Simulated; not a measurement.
# Timings for BGe2H4F: HF and r²SCAN

BGe2H4F has 8 atoms, and is taken here as neutral and with spin multiplicity 1. A run at the r²SCAN-D4/def2-SVP level (112 basis functions) took 1.1 s, on 2 threads of an Intel Xeon 6975P-C (Granite Rapids).

Neighbour distances include: Ge–Ge 2.50 Å, Ge–F 2.11 to 2.15 Å, B–Ge 2.10 Å, Ge–H 1.66 Å. Single points, computed with an electronic-structure code. Hardware for each run: 2 threads of an Intel Xeon 6975P-C (Granite Rapids).

| Method | Basis | Energy (hartree) | HOMO–LUMO gap (eV) | Wall time | Notes |
| --- | --- | --- | --- | --- | --- |
| r²SCAN-D4 | def2-SVP (112 functions) | −4280.37356 | 2.63 | 1.1 s | no search from other starts |
| HF | STO-3G (50 functions) | −4228.10970 | – | 0.22 s |  |

No ratio is drawn from the two times, since the runs differ in settings.

The r²SCAN-D4/def2-SVP run was launched with `dft run input.yaml --threads 2 --pin off --max-ram 4350MiB --events-out events.jsonl --progress --plain --runs-dir runs`.

Times are wall-clock times, each measured once on a shared host, where other jobs can slow it. The program was a development build of December 2026, and later builds may differ in speed. Unless noted, its times include a search for a lower state from other starts. The results hold for the settings shown, and need not be converged.
